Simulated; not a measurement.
# What r²SCAN and PBE0 cost for C2H7AlBe

C2H7AlBe (SMILES [CH3][Be][CH2][AlH2]) has 11 atoms, and is taken here as neutral and with spin multiplicity 3, which need not be its ground state. A run at the PBE0/def2-TZVPD level (202 basis functions) finished in 16 s, on 2 threads of an Arm Neoverse V1. Every run below took under a minute.

Neighbour distances: Al–C 1.94 Å, Be–C 1.66 to 1.68 Å, Al–H 1.59 Å, C–H 1.11 Å. Single point, run with an electronic-structure code. Settings: def2-TZVPD (202 functions); unrestricted. PBE0 took 16 s on 2 threads of an Arm Neoverse V1. Result: energy −337.21255 hartree.

Another geometry was used too. Neighbour distances: Al–C 1.97 Å, Be–C 1.70 to 1.73 Å, Al–H 1.55 to 1.56 Å, C–H 1.09 to 1.10 Å. Single point, run with an electronic-structure code. Settings: def2-SVP (90 functions); unrestricted; no search from other starts. r²SCAN-D4 took 3.3 s on 2 threads of an Arm Neoverse V1. Result: energy −337.18566 hartree.

The PBE0/def2-TZVPD run was launched with `dft run input.yaml --threads 2 --pin off --max-ram 4350MiB --events-out events.jsonl --progress --plain --runs-dir runs`.

Times are wall-clock times, each measured once on a shared host, where other jobs can slow it. The times of the program are those of a development build of December 2026. Unless noted, its times include a search for a lower state from other starts. The results hold for the settings shown, and need not be converged.
